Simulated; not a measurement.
# What r²SCAN and CCSD(T) cost for BSnPH8

BSnPH8 (SMILES [BH3-][PH2+][SnH3]) has 11 atoms, and is taken here as neutral and with spin multiplicity 1. A run at the CCSD(T)/def2-SVP level (98 basis functions) finished in 7.2 s, on 2 threads of an Arm Neoverse V2. Every run below took under ten seconds.

Neighbour distances include: Sn–P 2.52 Å, B–P 1.94 Å, Sn–H 1.70 to 1.71 Å, P–H 1.42 Å. Single points, computed with an electronic-structure code. Settings: core potential. Each run used 2 threads of an Arm Neoverse V2.

| Method | Basis | Energy (hartree) | Correlation energy (hartree) | HOMO–LUMO gap (eV) | Dipole (D) | Wall time | Notes |
| --- | --- | --- | --- | --- | --- | --- | --- |
| PBE0 | def2-TZVPD (208 functions) | −585.12903 | – | 7.09 | 4.51 | 7.5 s | also forces |
| MP2 | def2-TZVPP (235 functions) | −584.04580 | −0.63803 | – | – | 5.1 s | 10 frozen orbitals |
| CCSD(T) | def2-SVP (98 functions) | −583.68387 | −0.43533 | – | – | 7.2 s | 10 frozen orbitals |

No ratio to PBE0/def2-TZVPD is drawn for MP2/def2-TZVPP or CCSD(T)/def2-SVP, since the runs differ in settings.

Another geometry was used too. Neighbour distances include: Sn–P 2.50 Å, B–P 1.93 Å, Sn–H 1.67 to 1.68 Å, P–H 1.39 Å. Single point, run with an electronic-structure code. Settings: def2-SVP (98 functions); no search from other starts; core potential. r²SCAN-D4 took 1.6 s on 2 threads of an Arm Neoverse V2. Result: energy −585.16406 hartree.

The CCSD(T)/def2-SVP run was launched with `dft run input.yaml --threads 2 --pin off --max-ram 4350MiB --events-out events.jsonl --progress --plain --runs-dir runs`.

Times are wall-clock times, each measured once on a shared host, where other jobs can slow it. The program was a development build of December 2026, and later builds may differ in speed. Unless noted, its times include a search for a lower state from other starts. The results hold for the settings shown, and need not be converged.
